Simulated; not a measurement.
# Li3H3 at 4 levels of theory: results, times and hardware

Li3H3 has 6 atoms, and is taken here with a charge of +1 and with spin multiplicity 2. A run at the CCSD(T)/def2-TZVPP level (99 basis functions) took 3.1 s, on 4 threads of an Arm Neoverse V2, building on an earlier run. Every run below took under ten seconds.

Neighbour distances: Li–Li 2.82 Å, Li–H 1.72 Å. Single points, computed with an electronic-structure code. Settings: unrestricted. Hardware for each run: 4 threads of an Arm Neoverse V2.

| Method | Basis | Energy (hartree) | Correlation energy (hartree) | Wall time | Notes |
| --- | --- | --- | --- | --- | --- |
| PBE-D4 | def2-TZVP (60 functions) | −23.98475 | – | 0.45 s | no search from other starts; started from an earlier run |
| r²SCAN-D4 | def2-TZVP (60 functions) | −24.04238 | – | 0.95 s | no search from other starts; started from an earlier run |
| PBE0-D4 | def2-TZVP (60 functions) | −23.98950 | – | 1.2 s |  |
| CCSD(T) | def2-TZVPP (99 functions) | −23.98944 | −0.18648 | 3.1 s | no frozen orbitals; no search from other starts; started from an earlier run |

No ratio to PBE-D4/def2-TZVP is drawn for r²SCAN-D4/def2-TZVP, PBE0-D4/def2-TZVP or CCSD(T)/def2-TZVPP, because of different settings or a start from an earlier run. The T1 diagnostic reaches 0.061, so coupled cluster is less dependable here than usual.

The CCSD(T)/def2-TZVPP run was launched with `dft run in.yaml --threads 4 --pin off --events-out ev --progress --plain --max-ram 3916MiB`.

Each time is the wall time of a single run on a shared host, where other jobs can slow it. The program was a development build of December 2026, and later builds may differ in speed. Unless noted, its times include a search for a lower state from other starts. Results belong to these settings; their convergence is not shown here.
